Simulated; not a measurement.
Mo23ReS48 at 3 levels of theory: results, times and hardware

The system is a supercell of composition Mo23ReS48 with a charge of +1 per cell. A run at the HSE06 level (72 atoms, 1×1×1 shifted k mesh) took 41 s, on one NVIDIA H100 GPU and 4 threads of an AMD EPYC 7R13 (Zen 3), building on an earlier run.

Cell: 72 atoms, edges of 10.816, 10.816 and 12.083 Å, angles of 90°, 90° and 120°, 17.00 Å³ per atom. Single points with forces, run with an electronic-structure code. Settings: no spin polarisation. Each run used one NVIDIA H100 GPU and 4 threads of an AMD EPYC 7R13 (Zen 3).

Method  Basis                         k mesh         Gap (eV)  Largest force (eV/Å)  Wall time  Notes
PBE     PAW (an earlier set), 420 eV  2×2×2 shifted  1.11      0.045                 59 s       started from an earlier run; also populations and analysis of states
r²SCAN  PAW (an earlier set), 500 eV  1×1×1 shifted  1.69      0.244                 8.3 s
HSE06   PAW (an earlier set), 420 eV  1×1×1 shifted  2.18      0.579                 41 s       started from an earlier run; also populations and analysis of states

No ratio to PBE is drawn for r²SCAN or HSE06, since the runs differ in settings.

Each time is the wall time of a single run on a shared host, where other jobs can slow it. Other jobs may have used the GPU too. The program was a development build of December 2026, and later builds may differ in speed. Gaps lie between the cell's highest filled and lowest empty level on the k mesh. The results hold for the settings shown, and need not be converged.
